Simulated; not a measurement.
How long does CCSD(T) take for CH3SSi?

CH3SSi has 6 atoms, and is taken here as neutral and with spin multiplicity 2. A run at the CCSD(T)/def2-TZVPP level (157 basis functions) took 65 s, on 2 threads of an Arm Neoverse V2. Every run below took under five minutes.

Neighbour distances: C–S 1.55 Å, Si–C 1.84 Å, Si–H 1.48 to 1.49 Å. Single points, computed with an electronic-structure code. Settings: def2-TZVPP (157 functions); unrestricted. Each one ran with 2 threads of an Arm Neoverse V2.

Method     Energy (hartree)  Correlation energy (hartree)  Wall time  Notes
PBE-D4     −727.18035        –                             4.8 s
r²SCAN-D4  −727.47460        –                             11 s
B3LYP-D4   −727.60200        –                             5.5 s
PBE0-D4    −727.24077        –                             5.5 s
ωB97M-V    −727.48428        –                             33 s
CCSD(T)    −726.54174        −0.49055                      65 s       11 frozen orbitals

No ratio to PBE-D4 is drawn for the higher levels, because of different settings or searches for a lower state. ⟨S²⟩ of the unrestricted determinant reaches 0.97, against 0.75 for a pure spin state.

The CCSD(T) run was launched with:
    dft run in.yaml --threads 2 --pin off --events-out ev --progress --plain --max-ram 4352MiB

Each time is the wall time of a single run on a shared host, where other jobs can slow it. The times of the program are those of a development build of December 2026. Unless noted, its times include a search for a lower state from other starts. The results hold for the settings shown, and need not be converged.
